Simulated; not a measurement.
# Timings for Si2NHClF: HF and r²SCAN

Si2NHClF (SMILES F[Si]1=[Si](Cl)N1) has 6 atoms, and is taken here as neutral and with spin multiplicity 1. A run at the r²SCAN-D4/def2-SVP level (87 basis functions) finished in 1.4 s, on 1 thread of an Intel Xeon 6975P-C (Granite Rapids).

Neighbour distances include: Si–Cl 2.08 Å, Si–Si 2.51 Å, Si–F 1.65 Å, Si–N 1.72 Å. Single points, computed with an electronic-structure code. Each one ran with 1 thread of an Intel Xeon 6975P-C (Granite Rapids).

| Method | Basis | Energy (hartree) | HOMO–LUMO gap (eV) | Wall time | Notes |
| --- | --- | --- | --- | --- | --- |
| r²SCAN-D4 | def2-SVP (87 functions) | −1193.86568 | 3.02 | 1.4 s | no search from other starts |
| HF | STO-3G (38 functions) | −1178.20474 | – | 0.16 s |  |

No ratio is drawn from the two times, since the runs differ in settings.

The r²SCAN-D4/def2-SVP run was launched with `dft run input.yaml --threads 1 --pin off --max-ram 2610MiB --events-out events.jsonl --progress --plain --runs-dir runs`.

Times are wall-clock times, each measured once on a shared host, where other jobs can slow it. The program was a development build of December 2026, and later builds may differ in speed. Unless noted, its times include a search for a lower state from other starts. The results hold for the settings shown, and need not be converged.
